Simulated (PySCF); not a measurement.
# C6H6F2Lu at 4 levels of theory: results, times and hardware

C6H6F2Lu has 15 atoms, and is taken here with a charge of +1 and with spin multiplicity 1. A run at the ωB97X level (175 basis functions) finished in 16 s in PySCF, on 4 threads of an Arm Neoverse V1, building on an earlier run.

Neighbour distances: Lu–F 1.94 Å, Lu–C 2.80 to 2.85 Å, C–C 1.41 to 1.42 Å, C–H 1.10 Å. Single points with forces, run with PySCF 2.14.0. Settings: Lu lcecp-1-SVP with ECP60, C def2-SVP, H def2-SVP, F def2-SVP (175 functions); density fitting; 14 f electrons in the core, outside the multiplicity; started from an earlier run. Each run used 4 threads of an Arm Neoverse V1.
- BP86: 11 s; energy −471.61639 hartree, HOMO–LUMO gap 4.59 eV
- revPBE: 11 s; energy −471.47541 hartree, HOMO–LUMO gap 4.59 eV
- M06-L: 19 s; energy −471.52663 hartree, HOMO–LUMO gap 5.04 eV
- ωB97X: 16 s; energy −471.46916 hartree, HOMO–LUMO gap 10.73 eV

No ratio to BP86 is drawn for M06-L or ωB97X, because of a start from an earlier run.

The ωB97X run was launched with `OMP_NUM_THREADS=4 python run.py`.

Times are wall-clock times, each measured once on a host shared with other jobs, which makes it rough. Results belong to these settings; their convergence is not shown here.
